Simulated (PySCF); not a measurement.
The cost of calculations on C26H24O6

C26H24O6 (SMILES COC1OC(OC2OC(OC3OC(C)c4ccccc43)c3ccccc32)c2ccccc21) has 56 atoms, and is taken here as neutral and with spin multiplicity 1. An NMR calculation at the ωB97X-D/MINI level (184 basis functions) needed 57 s in PySCF, on 2 threads of an AMD EPYC 7R43 (Zen 3). Every run below took under five minutes.

Neighbour distances: C–O 1.39 to 1.43 Å, C–C 1.38 to 1.53 Å, C–H 1.08 to 1.11 Å. NMR calculations, run with PySCF 2.14.0 (with in-house routines). Settings: density fitting.

Method   Basis                     Mean C shielding (ppm)  Mean H shielding (ppm)  HOMO–LUMO gap (eV)  Wall time  Hardware
KT3      pcSseg-1 (664 functions)  71.4                    25.83                   4.42                43 s       2 threads, AMD EPYC 9R45 (Zen 5)
PW91     pcSseg-1 (664 functions)  59.7                    25.59                   4.30                88 s       2 threads, AMD EPYC 7R43 (Zen 3)
ωB97X-D  MINI (184 functions)      124.6                   24.69                   9.32                57 s       2 threads, AMD EPYC 7R43 (Zen 3)

No ratio to KT3/pcSseg-1 is drawn for ωB97X-D/MINI, since the runs differ in hardware and settings.

Times are wall-clock times, each measured once on a host shared with other jobs, which makes it rough. The results hold for the settings shown, and need not be converged.
